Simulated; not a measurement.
# What PBEsol and HSE06 cost for K7HfTa8O24

The system is a supercell of composition K7HfTa8O24 with a charge of −1 per cell. A run at the HSE06 level (40 atoms, 1×1×1 shifted k mesh) needed 19 s, on one NVIDIA GB200 GPU and 8 threads of an Arm Neoverse V2. Every run below took under five minutes.

Cell: 40 atoms, edges of 7.971 Å, angles of 90°, 12.66 Å³ per atom. Single point with forces, populations and analysis of states, computed with an electronic-structure code. Settings: plane waves to 420 eV with PAW; a 1×1×1 shifted k mesh; spin-polarised; symmetry off. HSE06 took 19 s on one NVIDIA GB200 GPU and 8 threads of an Arm Neoverse V2. Result: gap 0.61 eV, largest force 0.391 eV/Å, net moment 2.00 μB.

At one k point in this cell, the results of HSE06 may be off.

Starting cell: 40 atoms, edges of 7.971 Å, angles of 90°, 12.66 Å³ per atom. Its atoms' positions may differ from those above. Relaxation of the atoms, run with an electronic-structure code. Further output: populations. Settings: plane waves to 420 eV with PAW; a 1×1×1 shifted k mesh; no spin polarisation; symmetry off. PBEsol took 63 s on 7 threads of an Arm Neoverse V2. Result: gap 0.08 eV.

The HSE06 run was launched with `dft run in.yaml --threads 8 --pin off --max-ram 118750MiB --runs-dir r --events-out ev --progress --plain --backend cuda --devices 0, --max-vram 170GiB`.

Times are wall-clock times, each measured once on a shared host, where other jobs can slow it. Other jobs may have used the GPU too. The times of the program are those of a development build of December 2026. With spin, its times can include a search for a lower state. Gaps lie between the cell's highest filled and lowest empty level on the k mesh. The 1×1×1 mesh is coarse, and a denser one would cost more. Results belong to these settings; their convergence is not shown here.
